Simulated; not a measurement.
# What HF and r²SCAN cost for CHFOS

CHFOS (SMILES O=S=CF) has 5 atoms, and is taken here as neutral and with spin multiplicity 1. A run at the r²SCAN-D4/def2-SVP level (65 basis functions) finished in 1.6 s, on 1 thread of an Arm Neoverse V1. Every run below took under ten seconds.

Neighbour distances: S–O 1.46 Å, C–S 1.64 Å, C–F 1.33 Å, C–H 1.08 Å. Single points, computed with an electronic-structure code. Each run used 1 thread of an Arm Neoverse V1.

| Method | Basis | Energy (hartree) | Wall time | Notes |
| --- | --- | --- | --- | --- |
| r²SCAN-D4 | def2-SVP (65 functions) | −611.45770 | 1.6 s | no search from other starts |
| HF | STO-3G (25 functions) | −602.82101 | 0.12 s |  |

No cost ratio is given, since the runs differ in settings.

The r²SCAN-D4/def2-SVP run was launched with `dft run input.yaml --threads 1 --pin off --max-ram 2610MiB --events-out events.jsonl --progress --plain --runs-dir runs`.

Times are wall-clock times, each measured once on a shared host, where other jobs can slow it. The program was a development build of December 2026, and later builds may differ in speed. Unless noted, its times include a search for a lower state from other starts. Results belong to these settings; their convergence is not shown here.
